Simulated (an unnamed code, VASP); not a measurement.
# SrPt2Cd4 at 2 levels of theory: results, times and hardware

The system is a crystal of composition SrPt2Cd4. A relaxation of cell and atoms at the r²SCAN level (14 atoms, 4×4×7 k mesh) took 40 min in VASP, on one NVIDIA H100 GPU and 1 MPI rank on an AMD EPYC 7R13 (Zen 3).

Starting cell: 14 atoms, space group P4_2/mnm, edges of 8.235, 8.235 and 4.482 Å, angles of 90°, 21.71 Å³ per atom. Relaxation of cell and atoms, run with VASP 6.6.1. Settings: plane waves to 600 eV with PAW (Cd, Pt, Sr_sv); a 4×4×7 k mesh; no spin polarisation. r²SCAN took 40 min on one NVIDIA H100 GPU and 1 MPI rank on an AMD EPYC 7R13 (Zen 3). Result: relaxed volume 22.08 Å³/atom, no gap.

The time of r²SCAN includes a first step with PBE, which took 2.0 min.

Starting cell: 14 atoms, space group P4_2/mnm, edges of 8.287, 8.287 and 4.496 Å, angles of 90°, 22.06 Å³ per atom. Relaxation of cell and atoms, computed with the unnamed code. Settings: plane waves to 420 eV with PAW; a 4×4×8 k mesh; no spin polarisation; PBE. Result: relaxed volume 22.62 Å³/atom, no gap.

Each step of the r²SCAN run was launched with `mpirun -np 1 vasp_std > vasp.out`.

Times are wall-clock times, each measured once on a shared host, where other jobs can slow it. Other jobs may have used the GPU too. The results hold for the settings shown, and need not be converged.
